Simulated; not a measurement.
# GaAlSiH4F: results and run times by method

GaAlSiH4F has 8 atoms, and is taken here with a charge of +1 and with spin multiplicity 1. A run at the r²SCAN-D4/def2-SVP level (102 basis functions) took 2.3 s, on 2 threads of an Arm Neoverse V2. Every run below took under ten seconds.

Neighbour distances include: Ga–Al 2.94 Å, Al–Si 2.52 Å, Al–F 1.74 Å, Si–H 1.49 Å. Single points, run with an electronic-structure code. Hardware for each run: 2 threads of an Arm Neoverse V2.

| Method | Basis | Energy (hartree) | HOMO–LUMO gap (eV) | Wall time | Notes |
| --- | --- | --- | --- | --- | --- |
| r²SCAN-D4 | def2-SVP (102 functions) | −2558.17575 | 2.07 | 2.3 s | no search from other starts |
| HF | STO-3G (45 functions) | −2525.63834 | – | 1.5 s |  |

No cost ratio is given, since the runs differ in settings.

The r²SCAN-D4/def2-SVP run was launched with `dft run input.yaml --threads 2 --pin off --max-ram 4350MiB --events-out events.jsonl --progress --plain --runs-dir runs`.

Times are wall-clock times, each measured once on a shared host, where other jobs can slow it. The times of the program are those of a development build of December 2026. Unless noted, its times include a search for a lower state from other starts. The results hold for the settings shown, and need not be converged.
